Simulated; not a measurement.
Timings for CH2ClF3Si: r²SCAN, CCSD(T) and more

CH2ClF3Si (SMILES F[Si](F)(F)CCl) has 8 atoms, and is taken here as neutral and with spin multiplicity 1. A run at the CCSD(T)/def2-SVP level (102 basis functions) needed 5.4 s, on 2 threads of an Intel Xeon 6975P-C (Granite Rapids).

Neighbour distances: C–Cl 1.79 Å, Si–F 1.60 Å, Si–C 1.85 Å, C–H 1.10 Å. Single points, run with an electronic-structure code. Hardware for each run: 2 threads of an Intel Xeon 6975P-C (Granite Rapids).

Method   Basis                       Energy (hartree)  Correlation energy (hartree)  HOMO–LUMO gap (eV)  Dipole (D)  Wall time  Notes
PBE0     def2-SVPD (156 functions)   −1087.65781       –                             8.43                2.15        3.0 s      also forces
MP2      def2-TZVPP (236 functions)  −1087.40085       −1.21794                      –                   –           3.6 s      14 frozen orbitals
CCSD(T)  def2-SVP (102 functions)    −1086.43460       −0.96465                      –                   –           5.4 s      14 frozen orbitals

No ratio to PBE0/def2-SVPD is drawn for MP2/def2-TZVPP or CCSD(T)/def2-SVP, since the runs differ in settings.

Another geometry was used too. Neighbour distances: C–Cl 1.80 Å, Si–F 1.58 to 1.59 Å, Si–C 1.89 Å, C–H 1.09 Å. Single point, computed with an electronic-structure code. Settings: def2-SVP (102 functions); no search from other starts. r²SCAN-D4 took 0.97 s on 2 threads of an Intel Xeon 6975P-C (Granite Rapids). Result: energy −1088.02055 hartree, HOMO–LUMO gap 6.72 eV.

The CCSD(T)/def2-SVP run was launched with:
    dft run input.yaml --threads 2 --pin off --max-ram 4350MiB --events-out events.jsonl --progress --plain --runs-dir runs

Times are wall-clock times, each measured once on a host shared with other jobs, which makes it rough. The program was a development build of December 2026, and later builds may differ in speed. Unless noted, its times include a search for a lower state from other starts. The results hold for the settings shown, and need not be converged.
